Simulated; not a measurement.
The cost of calculations on Cu3B

The system is a crystal of composition Cu3B. A relaxation of cell and atoms at the r²SCAN level (4 atoms, 12×12×12 k mesh) needed 85 s, on 1 thread of an Arm Neoverse V1. Every run below took under five minutes.

Starting cell: 4 atoms, space group Pm-3m, edges of 3.466 Å, angles of 90°, 10.41 Å³ per atom. Relaxations of cell and atoms, computed with an electronic-structure code. Settings: no spin polarisation.

Method  Basis        k mesh    Relaxed volume (Å³/atom)  Gap (eV)  Wall time  Hardware                   Notes
PBE     PAW, 420 eV  14×14×14  10.41                     none      34 s       1 thread, Arm Neoverse V2  also fields on a grid
r²SCAN  PAW, 500 eV  12×12×12  10.07                     none      85 s       1 thread, Arm Neoverse V1

No cost ratio is given, since the runs differ in hardware and settings.

The r²SCAN run was launched with:
    dft run input.yaml --threads 1 --pin off --max-ram 2560MiB --backend cpu --events-out ev --progress --plain --runs-dir out

Times are wall-clock times, each measured once on a shared host, where other jobs can slow it. The program was a development build of December 2026, and later builds may differ in speed. The results hold for the settings shown, and need not be converged.
